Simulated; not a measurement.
# Si3NH3: results and run times by method

Si3NH3 (SMILES [Si]=[SiH]N=[SiH2]) has 7 atoms, and is taken here as neutral and with spin multiplicity 1. A run at the r²SCAN-D4/def2-SVP level (83 basis functions) took 1.1 s, on 2 threads of an Intel Xeon Platinum 8488C (Sapphire Rapids). Every run below took under ten seconds.

Neighbour distances: Si–Si 2.18 Å, Si–N 1.60 to 1.74 Å, Si–H 1.46 to 1.48 Å. Single points, computed with an electronic-structure code. Each run used 2 threads of an Intel Xeon Platinum 8488C (Sapphire Rapids).
- r²SCAN-D4 (def2-SVP, 83 functions; no search from other starts): 1.1 s; energy −924.48201 hartree, HOMO–LUMO gap 0.78 eV
- HF (STO-3G, 35 functions): 0.26 s; energy −912.04347 hartree

No cost ratio is given, since the runs differ in settings.

The r²SCAN-D4/def2-SVP run was launched with `dft run input.yaml --threads 2 --pin off --max-ram 4350MiB --events-out events.jsonl --progress --plain --runs-dir runs`.

Each time is the wall time of a single run on a host shared with other jobs, which makes it rough. The times of the program are those of a development build of December 2026. Unless noted, its times include a search for a lower state from other starts. The results hold for the settings shown, and need not be converged.
